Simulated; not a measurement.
# What PBE and CCSDT(Q) cost for CHSi2

CHSi2 has 4 atoms, and is taken here as neutral and with spin multiplicity 6, which need not be its ground state. A run at the CCSDT(Q)/cc-pVTZ level (112 basis functions) needed 63 s, on one NVIDIA H100 GPU and 2 threads of an AMD EPYC 7R13 (Zen 3).

Neighbour distances: Si–Si 2.32 Å, Si–C 1.73 to 1.91 Å, Si–H 1.51 Å. Single points, computed with an electronic-structure code.

| Method | Basis | Energy (hartree) | Correlation energy (hartree) | Wall time | Hardware | Notes |
| --- | --- | --- | --- | --- | --- | --- |
| PBE | cc-pVTZ (112 functions) | −617.04608 | – | 8.0 s | 1 × NVIDIA H100 + 2 threads, AMD EPYC 7R13 (Zen 3) | unrestricted |
| revPBE | cc-pVTZ (112 functions) | −617.26863 | – | 16 s | 1 × NVIDIA H100 + 2 threads, AMD EPYC 7R13 (Zen 3) | unrestricted |
| r²SCAN | cc-pVTZ (112 functions) | −617.32485 | – | 9.5 s | 1 × NVIDIA H100 + 2 threads, AMD EPYC 7R13 (Zen 3) | unrestricted |
| HF | cc-pVTZ (112 functions) | −616.07980 | – | 3.4 s | 1 thread, AMD EPYC 7R13 (Zen 3) | unrestricted |
| B3LYP | cc-pVTZ (112 functions) | −617.42040 | – | 12 s | 1 × NVIDIA H100 + 2 threads, AMD EPYC 7R13 (Zen 3) | unrestricted |
| PBE0 | cc-pVTZ (112 functions) | −617.10298 | – | 8.5 s | 1 × NVIDIA H100 + 2 threads, AMD EPYC 7R13 (Zen 3) | unrestricted |
| ωB97M-V | cc-pVTZ (112 functions) | −617.32253 | – | 11 s | 1 × NVIDIA H100 + 2 threads, AMD EPYC 7R13 (Zen 3) | unrestricted |
| B2PLYP | cc-pVTZ (112 functions) | −617.10785 | – | 9.5 s | 1 × NVIDIA H100 + 2 threads, AMD EPYC 7R13 (Zen 3) | 11 frozen orbitals; unrestricted |
| RPA@PBE | cc-pVTZ (112 functions) | −616.58468 | −0.54297 | 14 s | 1 × NVIDIA H100 + 2 threads, AMD EPYC 7R13 (Zen 3) | 11 frozen orbitals; unrestricted |
| MRCISD+Q(9,7) | STO-3G (24 functions) | −608.97115 | – | 1.6 s | 1 thread, Arm Neoverse V1 | restricted open-shell |
| CCSD(T) | cc-pVTZ (112 functions) | −616.40496 | −0.32514 | 9.5 s | 1 × NVIDIA H100 + 2 threads, AMD EPYC 7R13 (Zen 3) | 11 frozen orbitals; unrestricted |
| CCSDT(Q) | cc-pVTZ (112 functions) | −616.40856 | −0.32874 | 63 s | 1 × NVIDIA H100 + 2 threads, AMD EPYC 7R13 (Zen 3) | 11 frozen orbitals; unrestricted |

No ratio to PBE/cc-pVTZ is drawn for the higher levels, because of different hardware or settings or searches for a lower state. CCSDT(Q)/cc-pVTZ lies 3.60 millihartree below CCSD(T)/cc-pVTZ.

The CCSDT(Q)/cc-pVTZ run was launched with `dft run in.yaml --threads 2 --pin off --events-out ev --progress --plain --max-ram 24576MiB --backend cuda --devices 0, --max-vram 18GiB`.

Each time is the wall time of a single run on a host shared with other jobs, which makes it rough. Other jobs may have used the GPU too. The times of the program are those of a development build of December 2026. Unless noted, its times include a search for a lower state from other starts. Results belong to these settings; their convergence is not shown here.
